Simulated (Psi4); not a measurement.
# How long does MP2 take for BSiH5O?

BSiH5O (SMILES [BH2-]O[SiH3]) has 8 atoms, and is taken here with a charge of −1 and with spin multiplicity 4, which need not be its ground state. A run at the MP2/6-311+G** level (104 basis functions) finished in 7.8 s in Psi4, on 1 thread of an Intel Xeon 6975P-C (Granite Rapids). Every run below took under a minute.

Neighbour distances: Si–O 1.59 Å, B–O 1.35 Å, Si–H 1.49 to 1.59 Å, B–H 1.21 Å. Single points, run with Psi4 1.11. Settings: 6-311+G** (104 functions); unrestricted.
- HF: 4.5 s on 1 thread of an Intel Xeon 6975P-C (Granite Rapids); energy −391.18809 hartree
- B3LYP: 34 s on 1 thread of an AMD EPYC 9R45 (Zen 5); energy −392.46874 hartree
- PBE0: 33 s on 1 thread of an AMD EPYC 9R45 (Zen 5); energy −392.18564 hartree
- MP2 (7 frozen orbitals): 7.8 s on 1 thread of an Intel Xeon 6975P-C (Granite Rapids); energy −391.58792 hartree, correlation energy −0.39983 hartree

No ratio to HF is drawn for B3LYP, PBE0 or MP2, since the runs differ in hardware or settings. The highest filled level lies above zero in at least one run, where the extra charge is then held only by the finite basis.

The MP2 run was launched with `python bh5osi.py`.

Times are wall-clock times, each measured once on a shared host, where other jobs can slow it. The results hold for the settings shown, and need not be converged.
